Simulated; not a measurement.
# What PBEsol and HSE06 cost for Zr33O63

The system is a supercell of composition Zr33O63 with a charge of +2 per cell. A run at the HSE06 level (96 atoms, 1×1×1 shifted k mesh) took 53 s, on one NVIDIA GB300 GPU and 8 threads of an Arm Neoverse V2. Every run below took under five minutes.

Cell: 96 atoms, edges of 10.256, 10.423 and 10.590 Å, angles of 90°, 99.6° and 90°, 11.63 Å³ per atom. Single point with forces, populations and analysis of states, computed with an electronic-structure code. Settings: plane waves to 420 eV with PAW; a 1×1×1 shifted k mesh; no spin polarisation; symmetry off. HSE06 took 53 s on one NVIDIA GB300 GPU and 8 threads of an Arm Neoverse V2. Result: gap 1.45 eV, largest force 0.389 eV/Å.

Starting cell: 96 atoms, edges of 10.256, 10.423 and 10.590 Å, angles of 90°, 99.6° and 90°, 11.63 Å³ per atom. Its atoms' positions may differ from those above. Relaxation of the atoms, run with an electronic-structure code. Further output: populations. Settings: plane waves to 420 eV with PAW; a 1×1×1 shifted k mesh; no spin polarisation; symmetry off. PBEsol took 60 s on one NVIDIA GB300 GPU and 8 threads of an Arm Neoverse V2. Result: gap 0.68 eV.

The HSE06 run was launched with `dft run in.yaml --threads 8 --pin off --max-ram 118750MiB --runs-dir r --events-out ev --progress --plain --backend cuda --devices 0,`.

Times are wall-clock times, each measured once on a host shared with other jobs, which makes it rough. Other jobs may have used the GPU too. The program was a development build of December 2026, and later builds may differ in speed. Gaps lie between the cell's highest filled and lowest empty level on the k mesh. Results belong to these settings; their convergence is not shown here.
